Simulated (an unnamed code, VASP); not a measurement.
# The cost of calculations on H8F8

The system is a disordered cell of composition H8F8. A relaxation of the atoms at the r²SCAN level (16 atoms, 1×1×1 k mesh) needed 2.5 min in the unnamed code, on 1 thread of an Arm Neoverse V1.

Starting cell: 16 atoms, edges of 6.479 Å, angles of 90°, 17.00 Å³ per atom. Relaxation of the atoms, run with the unnamed code. Settings: plane waves to 500 eV with PAW; a 1×1×1 k mesh; no spin polarisation. r²SCAN took 2.5 min on 1 thread of an Arm Neoverse V1. Result: gap 7.80 eV.

Another structure of this composition: 16 atoms, edges of 6.256 Å, angles of 90°, 15.30 Å³ per atom. Single point with forces and stress, computed with VASP 6.6.1. Settings: plane waves to 1010 eV with PAW (F_h, H_h); a 1×1×1 k mesh; no spin polarisation; PBE-D3(BJ). Result: pressure −0.2 GPa, largest force 0.240 eV/Å.

The r²SCAN run was launched with `dft run input.yaml --threads 1 --pin off --max-ram 3072MiB --backend cpu --events-out ev --progress --plain --runs-dir out`.

Each time is the wall time of a single run on a host shared with other jobs, which makes it rough. The unnamed code was a development build of December 2026, and later builds may differ in speed. Gaps lie between the cell's highest filled and lowest empty level on the k mesh. The 1×1×1 mesh is coarse, and a denser one would cost more. Results belong to these settings; their convergence is not shown here.
